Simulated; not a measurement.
AlSiH3F: results and run times by method

AlSiH3F has 6 atoms, and is taken here as neutral and with spin multiplicity 2. A run at the r²SCAN-D4/def2-SVP level (65 basis functions) needed 6.6 s, on 1 thread of an Arm Neoverse V1. Every run below took under ten seconds.

Neighbour distances: Al–Si 2.49 Å, Al–F 1.67 Å, Si–H 1.50 Å, Al–H 1.56 Å. Single points, run with an electronic-structure code. Settings: unrestricted. Each one ran with 1 thread of an Arm Neoverse V1.

Method     Basis                    Energy (hartree)  Wall time  Notes
r²SCAN-D4  def2-SVP (65 functions)  −633.16301        6.6 s      no search from other starts
HF         STO-3G (26 functions)    −624.30453        0.32 s

No ratio is drawn from the two times, since the runs differ in settings.

The r²SCAN-D4/def2-SVP run was launched with:
    dft run input.yaml --threads 1 --pin off --max-ram 2610MiB --events-out events.jsonl --progress --plain --runs-dir runs

Times are wall-clock times, each measured once on a host shared with other jobs, which makes it rough. The times of the program are those of a development build of December 2026. Unless noted, its times include a search for a lower state from other starts. The results hold for the settings shown, and need not be converged.
